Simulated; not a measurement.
# Timings for CH2BF2: PBE, CCSD(T) and more

CH2BF2 (SMILES [CH2+]B(F)F) has 6 atoms, and is taken here with a charge of +1 and with spin multiplicity 1. A run at the CCSD(T)/def2-TZVPP level (152 basis functions) took 22 s, on 2 threads of an Arm Neoverse V1.

Neighbour distances: B–F 1.29 Å, B–C 1.60 Å, C–H 1.10 Å. Single points, computed with an electronic-structure code. Settings: def2-TZVPP (152 functions). Each run used 2 threads of an Arm Neoverse V1.
- PBE-D4: 1.1 s; energy −263.37330 hartree
- r²SCAN-D4: 2.2 s; energy −263.53455 hartree
- B3LYP-D4: 1.6 s; energy −263.66987 hartree
- PBE0-D4: 1.5 s; energy −263.38253 hartree, HOMO–LUMO gap 5.71 eV
- ωB97M-V: 4.7 s; energy −263.58486 hartree
- CCSD(T) (4 frozen orbitals): 22 s; energy −263.20962 hartree, correlation energy −0.74619 hartree

With matching settings and hardware, r²SCAN-D4 took about 1.9 times as long as PBE-D4, ωB97M-V about 4.1 times and CCSD(T) about 19 times.

The CCSD(T) run was launched with `dft run in.yaml --threads 2 --pin off --events-out ev --progress --plain --max-ram 4352MiB`.

Each time is the wall time of a single run on a host shared with other jobs, which makes it rough. The program was a development build of December 2026, and later builds may differ in speed. Unless noted, its times include a search for a lower state from other starts. Results belong to these settings; their convergence is not shown here.
